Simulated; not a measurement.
# CH7N2Y at 2 levels of theory: results, times and hardware

CH7N2Y has 11 atoms, and is taken here with a charge of −1 and with spin multiplicity 2. A run at the PBE0/def2-TZVPD level (214 basis functions) finished in 7.5 s, on 2 threads of an Intel Xeon Platinum 8259CL (Cascade Lake).

Neighbour distances: Y–N 2.14 Å, Y–C 2.38 Å, N–H 1.02 Å, C–H 1.11 Å. Single point, computed with an electronic-structure code. Settings: def2-TZVPD (214 functions); unrestricted; no search from other starts; core potential. PBE0 took 7.5 s on 2 threads of an Intel Xeon Platinum 8259CL (Cascade Lake). Result: energy −190.08216 hartree.

Another geometry was used too. Neighbour distances: Y–N 2.40 Å, Y–C 2.66 Å, N–H 1.14 Å, C–H 1.23 Å. The geometry need not be a minimum. Single point, computed with an electronic-structure code. Settings: cc-pVTZ-DK (265 functions); unrestricted. LC-ωPBE took 16 s on 4 threads of an Arm Neoverse V1. Result: energy −3536.46736 hartree.

The PBE0/def2-TZVPD run was launched with `dft run input.yaml --threads 2 --pin off --max-ram 5220MiB --events-out events.jsonl --progress --plain --runs-dir runs`.

Each time is the wall time of a single run on a shared host, where other jobs can slow it. The times of the program are those of a development build of December 2026. Unless noted, its times include a search for a lower state from other starts. The results hold for the settings shown, and need not be converged.
